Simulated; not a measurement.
What HF and r²SCAN cost for SnPHO

SnPHO (SMILES [O]1[P]=[SnH]1) has 4 atoms, and is taken here as neutral and with spin multiplicity 1. A run at the r²SCAN-D4/def2-SVP level (63 basis functions) needed 5.1 s, on 1 thread of an AMD EPYC (Zen 3). Every run below took under ten seconds.

Neighbour distances: Sn–P 2.51 Å, Sn–O 2.44 Å, P–O 1.51 Å, Sn–H 1.83 Å. Single points, run with an electronic-structure code. Each one ran with 1 thread of an AMD EPYC (Zen 3).

Method     Basis                    Energy (hartree)  Wall time  Notes
r²SCAN-D4  def2-SVP (63 functions)  −631.28784        5.1 s      no search from other starts; core potential
HF         STO-3G (42 functions)    −6374.51232       4.5 s

No ratio is drawn from the two times, since the runs differ in settings. A busy host probably lengthened the runs of r²SCAN-D4/def2-SVP and HF/STO-3G.

The r²SCAN-D4/def2-SVP run was launched with:
    dft run input.yaml --threads 1 --pin off --max-ram 2610MiB --events-out events.jsonl --progress --plain --runs-dir runs

Each time is the wall time of a single run on a shared host, where other jobs can slow it. The program was a development build of December 2026, and later builds may differ in speed. Unless noted, its times include a search for a lower state from other starts. Results belong to these settings; their convergence is not shown here.
